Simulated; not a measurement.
# How long does CCSD(T) take for CH4NSi?

CH4NSi has 7 atoms, and is taken here with a charge of −1 and with spin multiplicity 1. A run at the CCSD(T)/def2-TZVPPD level (190 basis functions) needed 43 s, on 2 threads of an Arm Neoverse V1.

Neighbour distances: Si–C 1.64 Å, N–H 1.02 to 1.03 Å, C–H 1.08 Å. No bond of normal length joins CHSi and NH3, which come within 2.37 Å. Single points, run with an electronic-structure code. Settings: def2-TZVPPD (190 functions). Each run used 2 threads of an Arm Neoverse V1.

| Method | Energy (hartree) | Correlation energy (hartree) | HOMO–LUMO gap (eV) | Wall time | Notes |
| --- | --- | --- | --- | --- | --- |
| PBE-D4 | −384.48616 | – | – | 2.0 s |  |
| r²SCAN-D4 | −384.66410 | – | – | 4.3 s |  |
| B3LYP-D4 | −384.78424 | – | – | 3.1 s |  |
| PBE0-D4 | −384.51079 | – | 4.60 | 2.7 s |  |
| ωB97M-V | −384.68313 | – | – | 9.5 s |  |
| CCSD(T) | −384.11503 | −0.58252 | – | 43 s | 7 frozen orbitals |

At the same numerical settings on the same kind of machine, r²SCAN-D4 took about 2.2 times as long as PBE-D4, ωB97M-V about 4.9 times and CCSD(T) about 22 times.

The CCSD(T) run was launched with `dft run in.yaml --threads 2 --pin off --events-out ev --progress --plain --max-ram 4352MiB`.

Times are wall-clock times, each measured once on a host shared with other jobs, which makes it rough. The times of the program are those of a development build of December 2026. Unless noted, its times include a search for a lower state from other starts. Results belong to these settings; their convergence is not shown here.
